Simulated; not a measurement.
# Timings for Ba5O5: PBE, MP2 and more

Ba5O5 has 10 atoms, and is taken here as neutral and with spin multiplicity 1. A run at the MP2/def2-TZVP level (355 basis functions) took 18 s, on 4 threads of an Arm Neoverse V1, building on an earlier run.

Neighbour distances: Ba–Ba 3.43 to 4.70 Å, Ba–O 2.20 to 2.87 Å. Single points, computed with an electronic-structure code. Settings: def2-TZVP (355 functions); no search from other starts; core potential; started from an earlier run. Hardware for each run: 4 threads of an Arm Neoverse V1.

| Method | Energy (hartree) | Correlation energy (hartree) | HOMO–LUMO gap (eV) | Dipole (D) | Wall time | Notes |
| --- | --- | --- | --- | --- | --- | --- |
| PBE-D4 | −503.95625 | – | 1.05 | 7.87 | 15 s | also forces |
| r²SCAN-D4 | −504.09429 | – | 1.45 | – | 24 s |  |
| B3LYP-D4 | −504.27131 | – | 2.18 | – | 21 s |  |
| LC-ωPBE | −504.07062 | – | 5.94 | – | 15 s |  |
| PBE0-D4 | −503.79283 | – | 2.59 | – | 21 s |  |
| MP2 | −502.56657 | −2.20706 | – | – | 18 s | 5 frozen orbitals |

No ratio to PBE-D4 is drawn for the higher levels, since the runs differ in settings.

The MP2 run was launched with `dft run in.yaml --threads 4 --pin off --events-out ev --progress --plain --max-ram 4787MiB`.

Times are wall-clock times, each measured once on a host shared with other jobs, which makes it rough. The times of the program are those of a development build of December 2026. The results hold for the settings shown, and need not be converged.
